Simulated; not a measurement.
# Timings for CH2F2Ge: r²SCAN, CCSD(T) and more

CH2F2Ge has 6 atoms, and is taken here with a charge of +1 and with spin multiplicity 2. A run at the CCSD(T)/def2-SVP level (84 basis functions) finished in 57 s, on 1 thread of an Arm Neoverse N1. Every run below took under a minute.

Neighbour distances: Ge–F 1.74 Å, Ge–C 2.45 Å, C–F 1.32 Å, C–H 1.11 Å. Single points, run with an electronic-structure code. Settings: unrestricted. Hardware for each run: 1 thread of an Arm Neoverse N1.

| Method | Basis | Energy (hartree) | Correlation energy (hartree) | Wall time | Notes |
| --- | --- | --- | --- | --- | --- |
| PBE0 | def2-TZVPD (189 functions) | −2315.27930 | – | 29 s | also forces |
| MP2 | def2-TZVPP (169 functions) | −2313.94233 | −0.85636 | 14 s | 12 frozen orbitals |
| CCSD(T) | def2-SVP (84 functions) | −2313.23959 | −0.72565 | 57 s | 12 frozen orbitals |

No ratio to PBE0/def2-TZVPD is drawn for MP2/def2-TZVPP or CCSD(T)/def2-SVP, since the runs differ in settings.

Another geometry was used too. Neighbour distances: Ge–F 1.73 Å, Ge–C 2.39 Å, C–F 1.32 Å, C–H 1.10 Å. Single point, run with an electronic-structure code. Settings: def2-SVP (84 functions); unrestricted; no search from other starts. r²SCAN-D4 took 7.8 s on 1 thread of an Arm Neoverse N1. Result: energy −2315.10322 hartree.

The CCSD(T)/def2-SVP run was launched with `dft run input.yaml --threads 1 --pin off --max-ram 2610MiB --events-out events.jsonl --progress --plain --runs-dir runs`.

Times are wall-clock times, each measured once on a shared host, where other jobs can slow it. The times of the program are those of a development build of December 2026. Unless noted, its times include a search for a lower state from other starts. The results hold for the settings shown, and need not be converged.
